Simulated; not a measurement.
# How long does r²SCAN take for V3Sn?

The system is a crystal of composition V3Sn. A relaxation of cell and atoms at the r²SCAN level (4 atoms, 12×12×12 k mesh) took 3.7 min, on 1 thread of a virtual AMD Turin (Zen 5).

Starting cell: 4 atoms, space group Pm-3m, edges of 3.958 Å, angles of 90°, 15.50 Å³ per atom. Relaxations of cell and atoms, computed with an electronic-structure code. Settings: a 12×12×12 k mesh.
- PBE (plane waves to 420 eV with PAW; no spin polarisation): 47 s on 1 thread of an Arm Neoverse V1; relaxed volume 15.38 Å³/atom, no gap
- r²SCAN (plane waves to 500 eV with PAW; spin-polarised; also populations): 3.7 min on 1 thread of a virtual AMD Turin (Zen 5); relaxed volume 15.15 Å³/atom, no gap

No cost ratio is given, since the runs differ in hardware and settings.

The r²SCAN run was launched with `dft run input.yaml --threads 1 --pin off --max-ram 3072MiB --backend cpu --events-out ev --progress --plain --runs-dir out`.

Each time is the wall time of a single run on a shared host, where other jobs can slow it. The times of the program are those of a development build of December 2026. With spin, its times can include a search for a lower state. Some runs may not have reached the lowest state. Results belong to these settings; their convergence is not shown here.
